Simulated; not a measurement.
# What r²SCAN and PBE0 cost for C2H6OZn

C2H6OZn (SMILES C[O+]1[CH2][ZnH-]1) has 10 atoms, and is taken here as neutral and with spin multiplicity 1. A geometry optimisation at the PBE0-D4/def2-TZVP level (177 basis functions) finished in 25 s, on 4 threads of an Arm Neoverse V2.

Neighbour distances include: Zn–O 2.20 Å, Zn–C 1.98 Å, C–O 1.41 to 1.45 Å, Zn–H 1.51 Å. Single points, run with an electronic-structure code. Each run used 2 threads of an Arm Neoverse V2.
- r²SCAN-D4 (def2-SVP, 103 functions; no search from other starts): 1.8 s; energy −1933.89790 hartree
- HF (STO-3G, 39 functions): 0.49 s; energy −1909.32396 hartree

No ratio is drawn from the two times, since the runs differ in settings.

Neighbour distances at the start include: Zn–O 2.20 Å, Zn–C 1.98 Å, C–O 1.41 to 1.45 Å, Zn–H 1.51 Å. Geometry optimisation, run with an electronic-structure code. Settings: def2-TZVP (177 functions). PBE0-D4 took 25 s on 4 threads of an Arm Neoverse V2. Result: energy −1934.02645 hartree, dipole 1.36 D.

The PBE0-D4/def2-TZVP run was launched with `dft run in.yaml --threads 4 --pin off --events-out ev --progress --plain --max-ram 10444MiB`.

Times are wall-clock times, each measured once on a host shared with other jobs, which makes it rough. The program was a development build of December 2026, and later builds may differ in speed. Unless noted, its times include a search for a lower state from other starts. Results belong to these settings; their convergence is not shown here.
